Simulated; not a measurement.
# The cost of calculations on CH2BF2NS

CH2BF2NS (SMILES FC1(F)NBS1) has 8 atoms, and is taken here as neutral and with spin multiplicity 3, which need not be its ground state. A run at the LC-ωPBE/pcseg-2 level (212 basis functions) finished in 20 s, on 4 threads of an Arm Neoverse V2. Every run below took under a minute.

Neighbour distances include: C–S 1.85 Å, B–S 1.83 Å, C–F 1.34 Å, C–N 1.41 Å. Single points, computed with an electronic-structure code. Hardware for each run: 4 threads of an Arm Neoverse V2.

| Method | Basis | Energy (hartree) | Dipole (D) | Wall time | Notes |
| --- | --- | --- | --- | --- | --- |
| RPBE | cc-pVTZ (212 functions) | −716.73317 | 1.49 | 20 s | restricted open-shell; also forces |
| LC-ωPBE | pcseg-2 (212 functions) | −716.49889 | – | 20 s | unrestricted |

No ratio is drawn from the two times, since the runs differ in settings.

The LC-ωPBE/pcseg-2 run was launched with `dft run in.yaml --threads 4 --pin off --events-out ev --progress --plain --max-ram 10444MiB`.

Times are wall-clock times, each measured once on a shared host, where other jobs can slow it. The times of the program are those of a development build of December 2026. Unless noted, its times include a search for a lower state from other starts. The results hold for the settings shown, and need not be converged.
